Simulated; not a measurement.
# CH3FOS at 3 levels of theory: results, times and hardware

CH3FOS (SMILES FCOS) has 7 atoms, and is taken here as neutral and with spin multiplicity 1. A run at the CCSD(T)/def2-TZVP level (148 basis functions) finished in 40 s, on 1 thread of an Arm Neoverse V2. Every run below took under a minute.

Neighbour distances include: S–O 1.68 Å, C–F 1.37 Å, C–O 1.37 Å, S–H 1.35 Å. Single points, computed with an electronic-structure code. Hardware for each run: 1 thread of an Arm Neoverse V2.

| Method | Basis | Energy (hartree) | Wall time | Notes |
| --- | --- | --- | --- | --- |
| r²SCAN-D4 | def2-SVP (75 functions) | −612.70200 | 1.4 s | no search from other starts |
| HF | STO-3G (27 functions) | −604.16146 | 0.12 s |  |

No ratio is drawn from the two times, since the runs differ in settings.

Another geometry was used too. Neighbour distances include: S–O 1.69 Å, C–F 1.36 Å, C–O 1.38 Å, S–H 1.36 Å. Single point, computed with an electronic-structure code. Settings: def2-TZVP (148 functions). CCSD(T) (8 frozen orbitals) took 40 s on 1 thread of an Arm Neoverse V2. Result: energy −612.39237 hartree, correlation energy −0.88046 hartree.

The CCSD(T)/def2-TZVP run was launched with `dft run input.yaml --threads 1 --pin off --max-ram 2610MiB --events-out events.jsonl --progress --plain --runs-dir runs`.

Each time is the wall time of a single run on a host shared with other jobs, which makes it rough. The program was a development build of December 2026, and later builds may differ in speed. Unless noted, its times include a search for a lower state from other starts. The results hold for the settings shown, and need not be converged.
